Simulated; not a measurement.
Timings for Si4H8F: MP2 and CCSD(T)

Si4H8F (SMILES [SiH3][SiH]1[F+][SiH2][SiH2]1) has 13 atoms, and is taken here with a charge of +1 and with spin multiplicity 1. A run at the CCSD(T)/def2-SVP level (126 basis functions) needed 15 s, on 2 threads of an Arm Neoverse V2.

Neighbour distances: Si–Si 2.36 to 2.37 Å, Si–F 1.81 to 1.87 Å, Si–H 1.48 Å. Single points, run with an electronic-structure code. Hardware for each run: 2 threads of an Arm Neoverse V2.

Method   Basis                       Energy (hartree)  Correlation energy (hartree)  Wall time  Notes
MP2      def2-TZVPP (311 functions)  −1260.42434       −0.71799                      12 s       21 frozen orbitals
CCSD(T)  def2-SVP (126 functions)    −1259.82201       −0.65571                      15 s       21 frozen orbitals

No ratio is drawn from the two times, since the runs differ in settings.

The CCSD(T)/def2-SVP run was launched with:
    dft run input.yaml --threads 2 --pin off --max-ram 4350MiB --events-out events.jsonl --progress --plain --runs-dir runs

Each time is the wall time of a single run on a shared host, where other jobs can slow it. The times of the program are those of a development build of December 2026. Unless noted, its times include a search for a lower state from other starts. Results belong to these settings; their convergence is not shown here.
